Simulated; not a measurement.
Timings for NaZr7O16: PBE, HSE06 and more

The system is a supercell of composition NaZr7O16 with a charge of −3 per cell. A run at the HSE06 level (24 atoms, 1×1×1 shifted k mesh) finished in 13 s, on 8 threads of an Arm Neoverse V2, building on an earlier run. Every run below took under a minute.

Cell: 24 atoms, edges of 7.358 Å, angles of 121°, 121° and 88.2°, 11.55 Å³ per atom. Single points with forces, computed with an electronic-structure code. Settings: a 1×1×1 shifted k mesh; no spin polarisation. Each run used 8 threads of an Arm Neoverse V2.

Method  Basis                         Gap (eV)  Largest force (eV/Å)  Wall time  Notes
PBE     PAW (an earlier set), 550 eV  4.33      0.009                 2.4 s
r²SCAN  PAW (an earlier set), 500 eV  4.83      0.084                 3.2 s
HSE06   PAW (an earlier set), 420 eV  5.99      0.263                 13 s       started from an earlier run; also populations and analysis of states

No ratio to PBE is drawn for r²SCAN or HSE06, since the runs differ in settings.

The HSE06 run was launched with:
    dft run input.yaml --threads 8 --pin off --max-ram 18841MiB --backend cpu --events-out ev --progress --plain --runs-dir out

Each time is the wall time of a single run on a shared host, where other jobs can slow it. The times of the program are those of a development build of December 2026. Gaps lie between the cell's highest filled and lowest empty level on the k mesh. The 1×1×1 mesh is coarse, and a denser one would cost more. Results belong to these settings; their convergence is not shown here.
